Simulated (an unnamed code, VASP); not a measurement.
The cost of calculations on HgPbBr6

The system is a crystal of composition HgPbBr6. A relaxation of cell and atoms at the r²SCAN+rVV10 level (8 atoms, 4×4×4 k mesh) finished in 37 s in the unnamed code, on 4 threads of an Arm Neoverse V1.

Starting cell: 8 atoms, space group Fm-3m, edges of 7.771 Å, angles of 60°, 41.48 Å³ per atom. Relaxation of cell and atoms, run with the unnamed code. Settings: plane waves to 500 eV with PAW; a 4×4×4 k mesh; no spin polarisation. r²SCAN+rVV10 took 37 s on 4 threads of an Arm Neoverse V1. Result: relaxed volume 41.48 Å³/atom, no gap.

Starting cell: 8 atoms, space group Fm-3m, edges of 7.430 Å, angles of 60°, 36.25 Å³ per atom. Relaxation of cell and atoms, computed with VASP 6.6.1. Settings: plane waves to 600 eV with PAW (Br, Hg, Pb_d); a 4×4×4 k mesh; no spin polarisation; PBEsol. Result: relaxed volume 41.56 Å³/atom, no gap.

A busy host probably lengthened the run of PBEsol.

The r²SCAN+rVV10 run was launched with:
    dft run input.yaml --threads 4 --pin off --max-ram 4608MiB --backend cpu --events-out ev --progress --plain --runs-dir out

Each time is the wall time of a single run on a host shared with other jobs, which makes it rough. The unnamed code was a development build of December 2026, and later builds may differ in speed. The results hold for the settings shown, and need not be converged.
